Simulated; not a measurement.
# The cost of calculations on C6H15ClSn

C6H15ClSn has 23 atoms, and is taken here as neutral and with spin multiplicity 1. A run at the CCSD(T)/def2-TZVPP level needed 50 s, on one NVIDIA H100 GPU and 4 threads of an AMD EPYC 7R13 (Zen 3). Every run below took under a minute.

Neighbour distances: Sn–Cl 2.39 Å, Sn–C 2.16 Å, C–C 1.52 Å, C–H 1.10 Å. Single points, computed with an electronic-structure code. Settings: def2-TZVPP; core potential. Each one ran with one NVIDIA H100 GPU and 4 threads of an AMD EPYC 7R13 (Zen 3).

| Method | Energy (hartree) | Dipole (D) | Wall time | Notes |
| --- | --- | --- | --- | --- |
| PBE-D4 | −911.80794 | 3.27 | 4.4 s | also forces |
| r²SCAN-D4 | −912.23084 | 3.38 | 4.4 s | also forces |
| B3LYP-D4 | −912.46180 | 3.38 | 7.6 s | also forces |
| PBE0-D4 | −911.90138 | 3.40 | 8.1 s | also forces |
| ωB97M-V | −912.10829 | 3.39 | 6.7 s | also forces |
| PBE-QIDH | −911.57833 | – | 4.6 s |  |
| MP2 | −910.52983 | – | 3.0 s |  |
| CCSD(T) | −910.67330 | – | 50 s |  |

No ratio to PBE-D4 is drawn for the higher levels, because of different settings or a GPU on a shared host.

Times are wall-clock times, each measured once on a shared host, where other jobs can slow it. Other jobs may have used the GPU too. The times of the program are those of a development build of December 2026. Unless noted, its times include a search for a lower state from other starts. The results hold for the settings shown, and need not be converged.
